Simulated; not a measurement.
Timings for ZrO2: PBEsol and PBE0

The system is a periodic cell of composition ZrO2. A run at the PBE0 level (96 atoms, 1×1×1 shifted k mesh) finished in 23 min, on 7 threads of an Arm Neoverse V2.

Cell: 96 atoms, space group P1, edges of 10.256, 10.423 and 10.590 Å, angles of 90°, 99.6° and 90°, 11.63 Å³ per atom. Single points with forces, populations and analysis of states, run with an electronic-structure code. Settings: plane waves to 420 eV with PAW; a 1×1×1 shifted k mesh; no spin polarisation; symmetry off. Each run used 7 threads of an Arm Neoverse V2.

Method  Gap (eV)  Largest force (eV/Å)  Wall time  Notes
PBEsol  2.91      5.000                 70 s       also stress
PBE0    5.13      5.314                 23 min

No ratio is drawn from the two times, since the runs differ in settings. The gap is 2.22 eV wider with PBE0 than with PBEsol. The forces show that the atoms are well away from equilibrium.

The PBE0 run was launched with:
    dft run in.yaml --threads 7 --pin off --max-ram 13300MiB --runs-dir r --events-out ev --progress --plain

Times are wall-clock times, each measured once on a shared host, where other jobs can slow it. The times of the program are those of a development build of December 2026. Gaps are read on the k mesh, which can miss the band edges. Results belong to these settings; their convergence is not shown here.
